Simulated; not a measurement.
# The cost of calculations on Ga3P2Cl3

Ga3P2Cl3 has 8 atoms, and is taken here as neutral and with spin multiplicity 1. A run at the RPA@PBE/def2-TZVP level (329 basis functions) needed 9.5 s, on 4 threads of an Intel Xeon 6975P-C (Granite Rapids), building on an earlier run. Every run below took under a minute.

Neighbour distances: Ga–Ga 2.55 Å, Ga–Cl 2.14 to 2.47 Å, Ga–P 2.30 to 2.37 Å, P–P 2.31 Å. Single points, run with an electronic-structure code. Settings: def2-TZVP (329 functions); no search from other starts; started from an earlier run. Hardware for each run: 4 threads of an Intel Xeon 6975P-C (Granite Rapids).

| Method | Energy (hartree) | Correlation energy (hartree) | HOMO–LUMO gap (eV) | Dipole (D) | Wall time | Notes |
| --- | --- | --- | --- | --- | --- | --- |
| PBE-D4 | −7836.48203 | – | 1.87 | 3.28 | 5.5 s | also forces |
| r²SCAN-D4 | −7838.03624 | – | 2.09 | – | 9.0 s |  |
| HF | −7830.00858 | – | 8.01 | – | 13 s |  |
| HSE06-D4 | −7836.71517 | – | 2.67 | – | 12 s |  |
| PBE0-D4 | −7836.75216 | – | 3.40 | – | 15 s |  |
| MP2 | −7831.52365 | −1.51499 | – | – | 14 s | 52 frozen orbitals |
| RPA@PBE | −7832.20860 | −2.35230 | – | – | 9.5 s | 52 frozen orbitals |

No ratio to PBE-D4 is drawn for the higher levels, since the runs differ in settings.

The RPA@PBE run was launched with `dft run in.yaml --threads 4 --pin off --events-out ev --progress --plain --max-ram 4787MiB`.

Each time is the wall time of a single run on a host shared with other jobs, which makes it rough. The times of the program are those of a development build of December 2026. The results hold for the settings shown, and need not be converged.
